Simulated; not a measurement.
# What PBEsol and r²SCAN cost for HgPbBr6

The system is a periodic cell of composition HgPbBr6. A relaxation of cell and atoms at the r²SCAN+rVV10 level (8 atoms, 4×6×4 k mesh) took 2.4 min, on 4 threads of an Arm Neoverse V1. Every run below took under five minutes.

Starting cell: 8 atoms, edges of 6.741, 6.733 and 7.352 Å, angles of 62.8°, 90° and 60.1°, 30.71 Å³ per atom. Relaxation of cell and atoms, computed with an electronic-structure code. Further output: fields on a grid. Settings: plane waves to 500 eV with PAW; a 4×6×4 k mesh; no spin polarisation. r²SCAN+rVV10 took 2.4 min on 4 threads of an Arm Neoverse V1. Result: relaxed volume 30.65 Å³/atom, gap 0.33 eV.

Starting cell: 8 atoms, space group P1, edges of 6.765, 6.696 and 7.352 Å, angles of 62.6°, 90.6° and 59.1°, 29.98 Å³ per atom. Relaxation of cell and atoms, run with an electronic-structure code. Further output: fields on a grid. Settings: plane waves to 420 eV with PAW; a 4×4×4 k mesh; no spin polarisation. PBEsol took 99 s on 4 threads of an Arm Neoverse V1. Result: relaxed volume 30.69 Å³/atom, gap 0.12 eV.

The r²SCAN+rVV10 run was launched with `dft run input.yaml --threads 4 --pin off --max-ram 4608MiB --backend cpu --events-out ev --progress --plain --runs-dir out`.

Each time is the wall time of a single run on a shared host, where other jobs can slow it. The times of the program are those of a development build of December 2026. Gaps are read on the k mesh, which can miss the band edges. Results belong to these settings; their convergence is not shown here.
